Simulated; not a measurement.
The cost of calculations on C5H6BrN

C5H6BrN (SMILES Cc1ccc(Br)[nH]1) has 13 atoms, and is taken here as neutral and with spin multiplicity 1. A run at the CCSD(T)/def2-SVP level (146 basis functions) finished in 18 s, on 2 threads of an Intel Xeon 6975P-C (Granite Rapids). Every run below took under a minute.

Neighbour distances include: C–Br 1.88 Å, C–N 1.38 Å, C–C 1.39 to 1.49 Å, N–H 1.02 Å. Single points, run with an electronic-structure code. Each run used 2 threads of an Intel Xeon 6975P-C (Granite Rapids).

Method   Basis                       Energy (hartree)  Correlation energy (hartree)  Wall time  Notes
MP2      def2-TZVPP (318 functions)  −2821.06291       −1.29479                      13 s       15 frozen orbitals
CCSD(T)  def2-SVP (146 functions)    −2820.32716       −1.14519                      18 s       15 frozen orbitals

No cost ratio is given, since the runs differ in settings.

Another geometry was used too. Neighbour distances include: C–Br 1.88 Å, C–N 1.36 to 1.37 Å, C–C 1.37 to 1.49 Å, N–H 1.01 Å. Single point, run with an electronic-structure code. Settings: def2-SVP (146 functions); no search from other starts. r²SCAN-D4 took 1.6 s on 2 threads of an Intel Xeon 6975P-C (Granite Rapids). Result: energy −2822.39996 hartree, HOMO–LUMO gap 4.72 eV.

The CCSD(T)/def2-SVP run was launched with:
    dft run input.yaml --threads 2 --pin off --max-ram 5220MiB --events-out events.jsonl --progress --plain --runs-dir runs

Times are wall-clock times, each measured once on a host shared with other jobs, which makes it rough. The program was a development build of December 2026, and later builds may differ in speed. Unless noted, its times include a search for a lower state from other starts. Results belong to these settings; their convergence is not shown here.
